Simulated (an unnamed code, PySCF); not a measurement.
# How long does CCSD(T) take for AsI3?

AsI3 (SMILES I[As](I)I) has 4 atoms, and is taken here as neutral and with spin multiplicity 1. A run at the CCSD(T)/def2-TZVPP level (198 basis functions) took 32 s in the unnamed code, on 4 threads of an Intel Xeon 6975P-C (Granite Rapids).

Neighbour distances: As–I 2.55 Å. Single points, computed with the unnamed code. Settings: core potential. Each one ran with 4 threads of an Intel Xeon 6975P-C (Granite Rapids).

| Method | Basis | Energy (hartree) | Correlation energy (hartree) | HOMO–LUMO gap (eV) | Dipole (D) | Wall time | Notes |
| --- | --- | --- | --- | --- | --- | --- | --- |
| BLYP-D4 | def2-TZVPP (198 functions) | −3129.00972 | – | 2.77 | – | 1.1 s |  |
| revPBE-D4 | def2-TZVPP (198 functions) | −3129.06781 | – | 2.89 | – | 1.1 s |  |
| B97M-V | def2-TZVPP (198 functions) | −3128.63422 | – | 3.28 | – | 3.8 s |  |
| r²SCAN-D4 | def2-TZVPP (198 functions) | −3129.44438 | – | 3.19 | 0.50 | 2.2 s | also forces |
| HSE06-D4 | def2-TZVPP (198 functions) | −3128.87753 | – | 3.79 | – | 2.5 s |  |
| PBE0-D4 | def2-TZVPP (198 functions) | −3128.87948 | – | 4.53 | – | 2.1 s |  |
| r²SCAN0-D4 | def2-TZVPP (198 functions) | −3129.35113 | – | 4.72 | – | 3.2 s |  |
| B2PLYP | def2-TZVPP (198 functions) | −3128.22587 | – | – | – | 3.8 s | 21 frozen orbitals |
| MP2 | def2-QZVPP (335 functions) | −3126.86775 | −2.54727 | – | – | 11 s | 21 frozen orbitals |
| RPA@PBE | def2-TZVPP (198 functions) | −3126.41994 | −2.20962 | – | – | 3.9 s | 21 frozen orbitals |
| CCSD(T) | def2-TZVPP (198 functions) | −3125.96785 | −1.69767 | – | – | 32 s | 21 frozen orbitals |

On like hardware and at like settings, B2PLYP/def2-TZVPP took about 3.6 times as long as BLYP-D4/def2-TZVPP, RPA@PBE/def2-TZVPP about 3.7 times and CCSD(T)/def2-TZVPP about 30 times. No ratio to BLYP-D4/def2-TZVPP is drawn for r²SCAN-D4/def2-TZVPP or MP2/def2-QZVPP, since the runs differ in settings.

Neighbour distances at the start: As–I 2.59 Å. Geometry optimisations, computed with the unnamed code. Settings: core potential.

| Method | Basis | Energy (hartree) | Dipole (D) | Wall time | Hardware | Notes |
| --- | --- | --- | --- | --- | --- | --- |
| PBE-D4 | def2-SVP (110 functions) | −3128.44012 | 0.65 | 8.1 s | 2 threads, Intel Xeon Platinum 8259CL (Cascade Lake) |  |
| r²SCAN-D4 | def2-TZVPP (198 functions) | −3129.44458 | 0.52 | 28 s | 4 threads, Intel Xeon Platinum 8259CL (Cascade Lake) |  |
| HF | def2-SVP (110 functions) | −3123.95611 | 0.79 | 28 s | 2 threads, Intel Xeon Platinum 8259CL (Cascade Lake) |  |
| B3LYP-D4 | def2-TZVPP (198 functions) | −3129.44077 | 0.68 | 39 s | 4 threads, Intel Xeon Platinum 8259CL (Cascade Lake) |  |
| B2PLYP | def2-TZVPP (198 functions) | −3128.22607 | – | 5.9 min | 4 threads, Intel Xeon at 2.5 GHz (Skylake/Cascade Lake) | 21 frozen orbitals |

No ratio to PBE-D4/def2-SVP is drawn for r²SCAN-D4/def2-TZVPP, B3LYP-D4/def2-TZVPP or B2PLYP/def2-TZVPP, since the runs differ in hardware and settings.

Another geometry was used too. Neighbour distances: As–I 2.54 Å. Single points, computed with PySCF 2.14.0. Settings: def2-SVP (110 functions); core potential. Hardware for each run: 1 thread of an Arm Neoverse V1.

| Method | Energy (hartree) | Correlation energy (hartree) | HOMO–LUMO gap (eV) | Dipole (D) | Notes |
| --- | --- | --- | --- | --- | --- |
| PBE | −3128.42811 | – | 2.83 | 0.52 |  |
| r²SCAN | −3129.13933 | – | 3.13 | 0.54 |  |
| B3LYP | −3129.11109 | – | 4.10 | 0.64 |  |
| B2PLYP | −3127.56028 | – | – | – | 21 frozen orbitals |
| CCSD(T) | −3124.57400 | −0.61850 | – | – | 21 frozen orbitals |

The CCSD(T)/def2-TZVPP run was launched with `dft run in.yaml --threads 4 --pin off --events-out ev --progress --plain --max-ram 10444MiB`.

Times are wall-clock times, each measured once on a shared host, where other jobs can slow it. The unnamed code was a development build of December 2026, and later builds may differ in speed. Unless noted, its times include a search for a lower state from other starts. Results belong to these settings; their convergence is not shown here.
